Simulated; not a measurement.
What PBE and CCSD(T) cost for Rb5

Rb5 has 5 atoms, and is taken here as neutral and with spin multiplicity 2. A run at the CCSD(T)/def2-SVP level (120 basis functions) took 42 s, on 4 threads of an AMD EPYC 9R45 (Zen 5), building on an earlier run. Every run below took under a minute.

Neighbour distances: Rb–Rb 4.79 to 5.35 Å. Single points, run with an electronic-structure code. Settings: unrestricted; no search from other starts. Hardware for each run: 4 threads of an AMD EPYC 9R45 (Zen 5).

Method     Basis                      Energy (hartree)  Correlation energy (hartree)  Dipole (D)  Wall time  Notes
PBE        def2-TZVP (165 functions)  −120.47464        –                             0.71        5.5 s      core potential; started from an earlier run; also forces
r²SCAN     def2-TZVP (165 functions)  −120.53670        –                             –           10 s       core potential; started from an earlier run
HF         STO-3G (110 functions)     −14538.03660      –                             –           1.0 s
CAM-B3LYP  def2-TZVP (165 functions)  −120.33745        –                             –           9.0 s      core potential; started from an earlier run
PBE0       def2-TZVP (165 functions)  −120.46757        –                             –           6.5 s      core potential; started from an earlier run
ωB97M-V    def2-TZVP (165 functions)  −120.16908        –                             –           29 s       core potential; started from an earlier run
PBE-QIDH   def2-TZVP (165 functions)  −120.12242        –                             –           12 s       no frozen orbitals; core potential; started from an earlier run
MP2        def2-TZVP (165 functions)  −119.38747        −0.36931                      –           6.5 s      no frozen orbitals; core potential; started from an earlier run
CCSD(T)    def2-SVP (120 functions)   −119.36320        −0.34942                      –           42 s       no frozen orbitals; core potential; started from an earlier run

No ratio to PBE/def2-TZVP is drawn for the higher levels, since the runs differ in settings. ⟨S²⟩ of the unrestricted determinant reaches 2.65, against 0.75 for a pure spin state. The T1 diagnostic reaches 0.059, so coupled cluster is less dependable here than usual.

The CCSD(T)/def2-SVP run was launched with:
    dft run in.yaml --threads 4 --pin off --events-out ev --progress --plain --max-ram 4787MiB

Each time is the wall time of a single run on a host shared with other jobs, which makes it rough. The program was a development build of December 2026, and later builds may differ in speed. The results hold for the settings shown, and need not be converged.
